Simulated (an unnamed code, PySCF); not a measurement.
# Timings for C2H5OS: PBE0 and more

C2H5OS (SMILES CC(O)=[SH+]) has 9 atoms, and is taken here with a charge of +1 and with spin multiplicity 1. A run at the PBE0-D3(BJ)/def2-TZVP level (160 basis functions) finished in 4.6 s in PySCF, on 1 thread of an Arm Neoverse V2.

Neighbour distances include: C–S 1.70 Å, C–O 1.28 Å, C–C 1.47 Å, S–H 1.35 Å. Single points, run with PySCF 2.14.0 (with in-house routines). Settings: def2-TZVP (160 functions); density fitting. Hardware for each run: 1 thread of an Arm Neoverse V2.

| Method | Energy (hartree) | HOMO–LUMO gap (eV) | Wall time |
| --- | --- | --- | --- |
| r²SCAN-D3(BJ) | −552.32181 | 4.89 | 17 s |
| HF | −550.85414 | 13.54 | 1.5 s |
| PBE0-D3(BJ) | −552.12140 | 6.62 | 4.6 s |
| ωB97X-D3(BJ) | −552.49423 | 11.23 | 5.2 s |

No ratio to r²SCAN-D3(BJ) is drawn for PBE0-D3(BJ) or ωB97X-D3(BJ), since the runs differ in settings.

Neighbour distances at the start include: C–S 1.70 Å, C–O 1.28 Å, C–C 1.47 Å, S–H 1.34 Å. Geometry optimisation, run with the unnamed code. Settings: def2-SVP (85 functions); unrestricted; PBE-D4. Result: energy −551.76908 hartree.

Each time is the wall time of a single run on a host shared with other jobs, which makes it rough. Results belong to these settings; their convergence is not shown here.
